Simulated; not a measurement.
# SnC at 2 levels of theory: results, times and hardware

The system is a periodic cell of composition SnC. A relaxation of cell and atoms at the r²SCAN level (16 atoms, 4×3×3 k mesh) finished in 3.7 min, on 4 threads of an Intel Xeon 6975P-C (Granite Rapids).

Starting cell: 16 atoms, space group P1, edges of 8.956, 8.761 and 7.834 Å, angles of 70.3°, 55.4° and 49.8°, 24.12 Å³ per atom. Relaxation of cell and atoms, run with an electronic-structure code. Settings: plane waves to 500 eV with PAW; a 4×3×3 k mesh; no spin polarisation; symmetry off. r²SCAN took 3.7 min on 4 threads of an Intel Xeon 6975P-C (Granite Rapids). Result: relaxed volume 24.25 Å³/atom, no gap.

Starting cell: 20 atoms, edges of 6.324, 6.324 and 9.661 Å, angles of 83.7°, 70.9° and 70.5°, 17.21 Å³ per atom. Relaxation of cell and atoms, run with an electronic-structure code. Settings: plane waves to 420 eV with PAW; a 2×2×2 shifted k mesh; no spin polarisation; symmetry off. PBE took 2.1 min on 4 threads of an Arm Neoverse V2. Result: relaxed volume 17.82 Å³/atom, gap 0.41 eV.

The r²SCAN run was launched with `dft run input.yaml --threads 4 --pin off --max-ram 9216MiB --backend cpu --events-out ev --progress --plain --runs-dir out`.

Each time is the wall time of a single run on a host shared with other jobs, which makes it rough. The program was a development build of December 2026, and later builds may differ in speed. Gaps are read on the k mesh, which can miss the band edges. The results hold for the settings shown, and need not be converged.
